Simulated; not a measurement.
# CHNaSb: results and run times by method

CHNaSb (SMILES [CH+]1[Na-][Sb]1) has 4 atoms, and is taken here as neutral and with spin multiplicity 2. A run at the CCSD(T)/def2-TZVP level (119 basis functions) needed 3.6 min, on 1 thread of an Arm Neoverse V1. Every run below took under five minutes.

Neighbour distances: Na–Sb 3.08 Å, C–Sb 2.00 Å, Na–C 2.33 Å, C–H 1.11 Å. Single points, run with an electronic-structure code. Settings: unrestricted; core potential. Each one ran with 1 thread of an Arm Neoverse V1.

| Method | Basis | Energy (hartree) | Correlation energy (hartree) | Dipole (D) | Wall time | Notes |
| --- | --- | --- | --- | --- | --- | --- |
| PBE0 | def2-TZVPD (137 functions) | −441.04840 | – | 6.40 | 27 s | also forces |
| CCSD(T) | def2-TZVP (119 functions) | −440.19821 | −0.68407 | – | 3.6 min | 6 frozen orbitals |

No cost ratio is given, since the runs differ in settings. ⟨S²⟩ of the unrestricted determinant reaches 1.35, against 0.75 for a pure spin state. The T1 diagnostic reaches 0.051, so coupled cluster is less dependable here than usual.

Another geometry was used too. Neighbour distances: Na–Sb 2.99 Å, C–Sb 1.96 Å, Na–C 2.34 Å, C–H 1.10 Å. Single point, run with an electronic-structure code. Settings: def2-SVP (60 functions); unrestricted; no search from other starts; core potential. r²SCAN-D4 took 6.0 s on 1 thread of an Arm Neoverse V1. Result: energy −441.12292 hartree.

The CCSD(T)/def2-TZVP run was launched with `dft run input.yaml --threads 1 --pin off --max-ram 2610MiB --events-out events.jsonl --progress --plain --runs-dir runs`.

Times are wall-clock times, each measured once on a shared host, where other jobs can slow it. The times of the program are those of a development build of December 2026. Unless noted, its times include a search for a lower state from other starts. The results hold for the settings shown, and need not be converged.
